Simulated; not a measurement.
# Timings for C5H6S: r²SCAN, CCSD(T) and more

C5H6S (SMILES C=CC(C)=C=S) has 12 atoms, and is taken here as neutral and with spin multiplicity 1. A run at the CCSD(T)/def2-SVP level (118 basis functions) took 9.6 s, on 4 threads of an Arm Neoverse V1.

Neighbour distances: C–S 1.56 Å, C–C 1.33 to 1.51 Å, C–H 1.09 to 1.10 Å. Single points, computed with an electronic-structure code. Each run used 4 threads of an Arm Neoverse V1.
- MP2 (def2-TZVPP, 281 functions; 10 frozen orbitals): 6.6 s; energy −591.35357 hartree, correlation energy −0.97492 hartree
- CCSD(T) (def2-SVP, 118 functions; 10 frozen orbitals): 9.6 s; energy −590.91000 hartree, correlation energy −0.88309 hartree

No cost ratio is given, since the runs differ in settings.

Another geometry was used too. Neighbour distances: C–S 1.56 Å, C–C 1.31 to 1.51 Å, C–H 1.08 to 1.09 Å. Single point, run with an electronic-structure code. Settings: def2-SVP (118 functions); no search from other starts. r²SCAN-D4 took 1.4 s on 4 threads of an Arm Neoverse V1. Result: energy −591.86066 hartree.

The CCSD(T)/def2-SVP run was launched with `dft run input.yaml --threads 4 --pin off --max-ram 8700MiB --events-out events.jsonl --progress --plain --runs-dir runs`.

Times are wall-clock times, each measured once on a shared host, where other jobs can slow it. The times of the program are those of a development build of December 2026. Unless noted, its times include a search for a lower state from other starts. The results hold for the settings shown, and need not be converged.
